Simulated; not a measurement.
# Timings for C2H4AlBeF: r²SCAN and PBE0

C2H4AlBeF has 9 atoms, and is taken here as neutral and with spin multiplicity 3, which need not be its ground state. A run at the PBE0/def2-TZVPD level (215 basis functions) took 82 s, on 1 thread of an Arm Neoverse V1. Every run below took under five minutes.

Neighbour distances include: Al–F 1.78 Å, Al–C 1.92 Å, Be–F 1.71 Å, C–C 1.37 Å. Single point, run with an electronic-structure code. Settings: def2-TZVPD (215 functions); unrestricted. PBE0 took 82 s on 1 thread of an Arm Neoverse V1. Result: energy −435.28988 hartree.

Another geometry was used too. Neighbour distances include: Al–F 1.68 Å, Al–C 1.94 Å, Be–F 1.75 Å, C–C 1.36 Å. Single point, computed with an electronic-structure code. Settings: def2-SVP (89 functions); unrestricted; no search from other starts. r²SCAN-D4 took 6.6 s on 1 thread of an Arm Neoverse V1. Result: energy −435.18635 hartree.

The PBE0/def2-TZVPD run was launched with `dft run input.yaml --threads 1 --pin off --max-ram 2610MiB --events-out events.jsonl --progress --plain --runs-dir runs`.

Each time is the wall time of a single run on a host shared with other jobs, which makes it rough. The times of the program are those of a development build of December 2026. Unless noted, its times include a search for a lower state from other starts. Results belong to these settings; their convergence is not shown here.
